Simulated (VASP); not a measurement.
How long does r²SCAN take for UOs2?

The system is a crystal of composition UOs2. A run at the r²SCAN level (6 atoms, 6×6×6 k mesh) needed 14 min in VASP, with 1 MPI rank on an AMD EPYC 7R13 (Zen 3).

Cell: 6 atoms, space group Fd-3m, edges of 5.387 Å, angles of 60°, 18.42 Å³ per atom. Single point with populations and fields on a grid, computed with VASP 6.6.1. Settings: plane waves to 600 eV with PAW (Os, U); a 6×6×6 k mesh; spin-polarised; symmetry off. PBE+U (U = 5.29 eV on U) took 13 min with 4 MPI ranks on an Intel Xeon Platinum 8559C (Emerald Rapids). Result: no gap, pressure 4.7 GPa.

Another cell: 6 atoms, space group Fd-3m, edges of 5.338 Å, angles of 60°, 17.92 Å³ per atom. Single point with fields on a grid, computed with VASP 6.6.1. Settings: plane waves to 800 eV with PAW (Os, U); a 6×6×6 k mesh; no spin polarisation. r²SCAN took 14 min with 1 MPI rank on an AMD EPYC 7R13 (Zen 3). Result: no gap, pressure −7.1 GPa.

The time of r²SCAN includes a first step with PBE, which took 3.5 min.

Each step of the r²SCAN run was launched with:
    mpirun -np 1 vasp_std > vasp.out

Times are wall-clock times, each measured once on a host shared with other jobs, which makes it rough. Some runs may not have reached the lowest state. Results belong to these settings; their convergence is not shown here.
